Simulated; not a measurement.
# What HF and r²SCAN cost for CHFGeO

CHFGeO has 5 atoms, and is taken here with a charge of +1 and with spin multiplicity 2. A run at the r²SCAN-D4/def2-SVP level (79 basis functions) took 6.3 s, on 1 thread of an Intel Xeon at 2.5 GHz (Skylake/Cascade Lake). Every run below took under ten seconds.

Neighbour distances: Ge–F 1.74 Å, Ge–C 2.39 Å, C–O 1.11 Å, Ge–H 1.77 Å. Single points, computed with an electronic-structure code. Settings: unrestricted. Each run used 1 thread of an Intel Xeon at 2.5 GHz (Skylake/Cascade Lake).

| Method | Basis | Energy (hartree) | Wall time | Notes |
| --- | --- | --- | --- | --- |
| r²SCAN-D4 | def2-SVP (79 functions) | −2289.89302 | 6.3 s | no search from other starts |
| HF | STO-3G (34 functions) | −2261.34283 | 1.9 s |  |

No ratio is drawn from the two times, since the runs differ in settings.

The r²SCAN-D4/def2-SVP run was launched with `dft run input.yaml --threads 1 --pin off --max-ram 2610MiB --events-out events.jsonl --progress --plain --runs-dir runs`.

Each time is the wall time of a single run on a host shared with other jobs, which makes it rough. The program was a development build of December 2026, and later builds may differ in speed. Unless noted, its times include a search for a lower state from other starts. The results hold for the settings shown, and need not be converged.
